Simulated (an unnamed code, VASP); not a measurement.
# Sn10Se10: results and run times by method

The system is a slab of composition Sn10Se10. A relaxation of the atoms at the r²SCAN level (20 atoms, 7×6×1 k mesh) needed 12 min in the unnamed code, on 4 threads of an AMD EPYC 7R43 (Zen 3).

Starting cell: 20 atoms, edges of 4.126, 4.693 and 41.394 Å, angles of 90°. Relaxation of the atoms, run with the unnamed code. Settings: plane waves to 500 eV with PAW; a 7×6×1 k mesh; no spin polarisation. r²SCAN took 12 min on 4 threads of an AMD EPYC 7R43 (Zen 3). Result: gap 1.28 eV.

Another structure of this composition: 20 atoms, edges of 4.257, 4.257 and 42.090 Å, angles of 90°. Single point with forces, stress and fields on a grid, computed with VASP 6.6.1. Settings: plane waves to 520 eV with PAW (Se, Sn_d); a 7×7×1 k mesh; no spin polarisation; LDA. Result: gap 0.28 eV, largest force 0.561 eV/Å.

The forces show that the atoms are well away from equilibrium. A busy host probably lengthened the run of LDA.

The r²SCAN run was launched with `dft run input.yaml --threads 4 --pin off --max-ram 10240MiB --backend cpu --events-out ev --progress --plain --runs-dir out`.

Times are wall-clock times, each measured once on a shared host, where other jobs can slow it. The times of the unnamed code are those of a development build of December 2026. Gaps lie between the cell's highest filled and lowest empty level on the k mesh. The results hold for the settings shown, and need not be converged.
